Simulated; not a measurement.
# Timings for BGeH3OF: PBEsol, RPA@PBE and more

BGeH3OF (SMILES [BH3-]F.[O]=[Ge]) has 7 atoms, and is taken here with a charge of −1 and with spin multiplicity 1. A run at the RPA@PBE/cc-pVTZ level (175 basis functions) finished in 11 s, on 1 thread of an Intel Xeon at 2.7 GHz. Every run below took under a minute.

Neighbour distances: Ge–O 1.60 Å, B–F 1.42 Å, B–H 1.21 to 1.25 Å. No bond of normal length joins GeO and BH3F, which come within 2.55 Å. Single points, computed with an electronic-structure code. Settings: cc-pVTZ (175 functions). Each one ran with 1 thread of an Intel Xeon at 2.7 GHz.

| Method | Energy (hartree) | Correlation energy (hartree) | Wall time | Notes |
| --- | --- | --- | --- | --- |
| PBEsol | −2276.22028 | – | 3.6 s |  |
| HF | −2276.26168 | – | 4.5 s |  |
| B3LYP | −2278.99104 | – | 6.9 s |  |
| PBE0-D3(BJ)-ATM | −2278.45085 | – | 8.1 s |  |
| r²SCANh-D3(BJ) | −2278.80221 | – | 12 s |  |
| B2PLYP | −2278.42088 | – | 11 s | 12 frozen orbitals |
| MP2 | −2277.08146 | −0.81975 | 7.2 s | 12 frozen orbitals |
| RPA@PBE | −2277.48673 | −1.29297 | 11 s | 12 frozen orbitals |

On like hardware and at like settings, PBE0-D3(BJ)-ATM took about 2.3 times as long as PBEsol, B2PLYP about 3.0 times and MP2 about 2.0 times. No ratio to PBEsol is drawn for RPA@PBE, because of searches for a lower state.

The RPA@PBE run was launched with `dft run input.yaml --threads 1 --pin off --max-ram 2610MiB --events-out events.jsonl --progress --plain --runs-dir runs`.

Times are wall-clock times, each measured once on a shared host, where other jobs can slow it. The program was a development build of December 2026, and later builds may differ in speed. Unless noted, its times include a search for a lower state from other starts. The results hold for the settings shown, and need not be converged.
